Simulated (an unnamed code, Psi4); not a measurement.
# InH3Br: results and run times by method

InH3Br has 5 atoms, and is taken here as neutral and with spin multiplicity 2. A run at the CCSD(T)/def2-TZVPPD level (164 basis functions) took 2.5 min in the unnamed code, on 4 threads of an Arm Neoverse V1, building on an earlier run.

Neighbour distances: In–Br 2.66 Å, In–H 1.76 Å. Single points, computed with the unnamed code. Settings: unrestricted; no search from other starts; core potential; started from an earlier run. Each one ran with 4 threads of an Arm Neoverse V1.

| Method | Basis | Energy (hartree) | Correlation energy (hartree) | Wall time | Notes |
| --- | --- | --- | --- | --- | --- |
| PBE-D4 | def2-TZVPD (140 functions) | −2765.63478 | – | 4.0 s |  |
| r²SCAN-D4 | def2-TZVPD (140 functions) | −2766.07792 | – | 9.0 s |  |
| PBE0-D4 | def2-TZVPD (140 functions) | −2765.71626 | – | 6.0 s |  |
| CCSD(T) | def2-TZVPPD (164 functions) | −2763.90654 | −0.61122 | 2.5 min | 13 frozen orbitals |

No ratio to PBE-D4/def2-TZVPD is drawn for r²SCAN-D4/def2-TZVPD, PBE0-D4/def2-TZVPD or CCSD(T)/def2-TZVPPD, because of different settings or a start from an earlier run.

Another geometry was used too. Neighbour distances: In–Br 2.48 Å, In–H 1.69 to 1.70 Å. Single points, run with Psi4 1.11. Settings: def2-TZVP (116 functions); unrestricted; core potential.

| Method | Energy (hartree) | Correlation energy (hartree) | Dipole (D) | Notes |
| --- | --- | --- | --- | --- |
| SVWN5 | −2762.13394 | – | 3.14 | also forces |
| HF | −2763.27805 | – | 4.10 | also forces |
| ωB97X-V | −2765.74558 | – | 1.30 |  |
| MP2 | −2763.85228 | −0.57382 | – | 13 frozen orbitals |

No ratio to SVWN5 is drawn for ωB97X-V or MP2, since the runs differ in hardware or settings.

The CCSD(T)/def2-TZVPPD run was launched with `dft run in.yaml --threads 4 --pin off --events-out ev --progress --plain --max-ram 3916MiB`.

Times are wall-clock times, each measured once on a host shared with other jobs, which makes it rough. The unnamed code was a development build of December 2026, and later builds may differ in speed. The results hold for the settings shown, and need not be converged.
